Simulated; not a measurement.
# BSiH3OBr at 10 levels of theory: results, times and hardware

BSiH3OBr has 7 atoms, and is taken here with a charge of +1 and with spin multiplicity 1. A run at the CCSD(T)/cc-pVDZ level (88 basis functions) finished in 29 s, on 1 thread of an Arm Neoverse V1. Every run below took under a minute.

Neighbour distances: B–Br 1.93 Å, Si–O 1.68 Å, B–O 1.32 Å, Si–H 1.48 Å. Single points, computed with an electronic-structure code. Settings: cc-pVDZ (88 functions). Hardware for each run: 1 thread of an Arm Neoverse V1.

| Method | Energy (hartree) | Correlation energy (hartree) | HOMO–LUMO gap (eV) | Wall time | Notes |
| --- | --- | --- | --- | --- | --- |
| PBE | −2964.57558 | – | 2.04 | 9.0 s |  |
| revPBE | −2964.92462 | – | 2.08 | 9.0 s |  |
| r²SCAN | −2965.13778 | – | 2.43 | 19 s |  |
| HF | −2962.37977 | – | 10.89 | 4.2 s |  |
| B3LYP | −2965.28764 | – | 3.73 | 10 s |  |
| CAM-B3LYP | −2965.31852 | – | 6.69 | 12 s |  |
| PBE0 | −2964.69484 | – | 4.16 | 10 s |  |
| B2PLYP | −2964.59108 | – | – | 15 s | 16 frozen orbitals |
| MP2 | −2962.85688 | −0.47711 | – | 5.1 s | 16 frozen orbitals |
| CCSD(T) | −2962.90869 | −0.52891 | – | 29 s | 16 frozen orbitals |

On like hardware and at like settings, r²SCAN took about 2.1 times as long as PBE. No ratio to PBE is drawn for the other higher levels, because of different settings or possibly different loads on the hosts. MP2 gives 90 % of the correlation energy of CCSD(T).

The CCSD(T) run was launched with `dft run run.yaml --threads 1 --pin off --max-ram 2610MiB --events-out events.jsonl --progress --plain --runs-dir runs`.

Each time is the wall time of a single run on a shared host, where other jobs can slow it. The program was a development build of December 2026, and later builds may differ in speed. Unless noted, its times include a search for a lower state from other starts. The results hold for the settings shown, and need not be converged.
